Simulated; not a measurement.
# What HF and r²SCAN cost for Si2PH2

Si2PH2 (SMILES [Si]#[Si]P) has 5 atoms, and is taken here as neutral and with spin multiplicity 2. A run at the r²SCAN-D4/def2-SVP level (64 basis functions) took 5.4 s, on 1 thread of an Arm Neoverse V1.

Neighbour distances: Si–P 2.31 Å, Si–Si 2.25 Å, P–H 1.38 Å. Single points, run with an electronic-structure code. Settings: unrestricted. Each one ran with 1 thread of an Arm Neoverse V1.
- r²SCAN-D4 (def2-SVP, 64 functions; no search from other starts): 5.4 s; energy −921.05494 hartree
- HF (STO-3G, 29 functions): 0.84 s; energy −909.12347 hartree

No ratio is drawn from the two times, since the runs differ in settings.

The r²SCAN-D4/def2-SVP run was launched with `dft run input.yaml --threads 1 --pin off --max-ram 2610MiB --events-out events.jsonl --progress --plain --runs-dir runs`.

Each time is the wall time of a single run on a host shared with other jobs, which makes it rough. The program was a development build of December 2026, and later builds may differ in speed. Unless noted, its times include a search for a lower state from other starts. Results belong to these settings; their convergence is not shown here.
